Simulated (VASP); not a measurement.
# What LDA and r²SCAN cost for Pd4CO

The system is a slab of composition Pd4CO. A run at the r²SCAN level (6 atoms, 10×10×1 k mesh) needed 26 min in VASP, with 1 MPI rank on an Intel Xeon.

Cell: 6 atoms, edges of 2.715, 2.715 and 25.908 Å, angles of 90°. Single point with forces and stress, run with VASP 6.6.1. Settings: plane waves to 520 eV with PAW (C, O, Pd_sv_GW); an 11×11×1 k mesh; no spin polarisation. LDA took 7.1 min with 1 MPI rank on an AMD EPYC 9R45 (Zen 5). Result: no gap, largest force 0.883 eV/Å.

The forces show that the atoms are well away from equilibrium.

Another structure of this composition: 6 atoms, edges of 2.763, 2.763 and 26.011 Å, angles of 90°. Single point with forces, stress and fields on a grid, run with VASP 6.6.1. Settings: plane waves to 580 eV with PAW (C, O, Pd); a 10×10×1 k mesh; no spin polarisation. r²SCAN took 26 min with 1 MPI rank on an Intel Xeon. Result: no gap, largest force 0.929 eV/Å.

The forces show that the atoms are well away from equilibrium. The time of r²SCAN includes a first step with PBE, which took 7.8 min.

Each step of the r²SCAN run was launched with `mpirun -np 1 vasp_std > vasp.out`.

Each time is the wall time of a single run on a host shared with other jobs, which makes it rough. The results hold for the settings shown, and need not be converged.
